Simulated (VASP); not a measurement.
# AmOCl: results and run times by method

The system is a crystal of composition AmOCl. A run at the r²SCAN0 level (6 atoms, 4×4×2 k mesh) took 2.0 h in VASP, on one NVIDIA H100 GPU and 1 MPI rank on an AMD EPYC 7R13 (Zen 3).

Cell: 6 atoms, space group P4/nmm, edges of 3.986, 3.986 and 6.826 Å, angles of 90°, 18.08 Å³ per atom. Single points with forces, stress and populations, computed with VASP 6.6.1. Settings: a 4×4×2 k mesh; spin-polarised.
- PBE (plane waves to 600 eV with PAW (Am, Cl, O)): 2.3 min with 1 MPI rank on an Intel Xeon Platinum 8488C (Sapphire Rapids); no gap, pressure 0.0 GPa, largest force 0.461 eV/Å, net moment 12.00 μB
- r²SCAN0 (plane waves to 800 eV with PAW (Am, Cl, O)): 2.0 h on one NVIDIA H100 GPU and 1 MPI rank on an AMD EPYC 7R13 (Zen 3); gap 3.43 eV, pressure −0.7 GPa, largest force 0.400 eV/Å, net moment 12.00 μB

No cost ratio is given, since the runs differ in hardware and settings. The time of r²SCAN0 includes a first step with PBE, which took 2.2 min.

Each step of the r²SCAN0 run was launched with `mpirun -np 1 vasp_std > vasp.out`.

Times are wall-clock times, each measured once on a shared host, where other jobs can slow it. Other jobs may have used the GPU too. Gaps are read on the k mesh, which can miss the band edges. The 4×4×2 mesh is coarse, and a denser one would cost more. Some runs may not have reached the lowest state. The results hold for the settings shown, and need not be converged.
